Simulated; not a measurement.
# Pd2Te3I2 at 2 levels of theory: results, times and hardware

The system is a crystal of composition Pd2Te3I2. A run at the r²SCAN level (7 atoms, 12×12×2 k mesh) needed 39 s, on 1 thread of an Intel Xeon Platinum 8488C (Sapphire Rapids). Every run below took under a minute.

Cell: 7 atoms, space group P-3m1, edges of 4.056, 4.056 and 14.766 Å, angles of 90°, 90° and 120°, 30.06 Å³ per atom. Single points with forces and stress, run with an electronic-structure code. Settings: no spin polarisation. Hardware for each run: 1 thread of an Intel Xeon Platinum 8488C (Sapphire Rapids).
- PBE (plane waves to 420 eV with PAW; 6×6×2 mesh): 8.1 s; no gap, pressure −0.1 GPa, largest force 0.017 eV/Å
- r²SCAN (plane waves to 500 eV with PAW; 12×12×2 mesh): 39 s; no gap, pressure −0.8 GPa, largest force 0.064 eV/Å

No ratio is drawn from the two times, since the runs differ in settings.

The r²SCAN run was launched with `dft run input.yaml --threads 1 --pin off --max-ram 2560MiB --backend cpu --events-out ev --progress --plain --runs-dir out`.

Times are wall-clock times, each measured once on a host shared with other jobs, which makes it rough. The times of the program are those of a development build of December 2026. The results hold for the settings shown, and need not be converged.
